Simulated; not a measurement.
# The cost of calculations on B12N12H32

B12N12H32 has 56 atoms, and is taken here as neutral and with spin multiplicity 3, which need not be its ground state. A run at the PBE0-D4/def2-TZVP level (936 basis functions) needed 47 s, on one NVIDIA H100 GPU and 2 threads of an AMD EPYC 7R13 (Zen 3).

Neighbour distances: B–N 1.55 to 1.61 Å, N–H 1.02 to 1.04 Å, B–H 1.23 to 1.25 Å. Single points, computed with an electronic-structure code. Settings: def2-TZVP (936 functions); unrestricted; no search from other starts; density fitting. Each run used one NVIDIA H100 GPU and 2 threads of an AMD EPYC 7R13 (Zen 3).

| Method | Energy (hartree) | Wall time | Notes |
| --- | --- | --- | --- |
| PBE-D4 | −974.24793 | 35 s | started from an earlier run |
| PBE0-D4 | −974.36311 | 47 s |  |

No ratio is drawn from the two times, since the runs differ in settings.

The PBE0-D4 run was launched with `dft run in.yaml --threads 2 --pin off --events-out ev --progress --plain --max-ram 22528MiB --backend cuda --devices 0, --max-vram 18GiB`.

Times are wall-clock times, each measured once on a shared host, where other jobs can slow it. Other jobs may have used the GPU too. The program was a development build of December 2026, and later builds may differ in speed. Results belong to these settings; their convergence is not shown here.
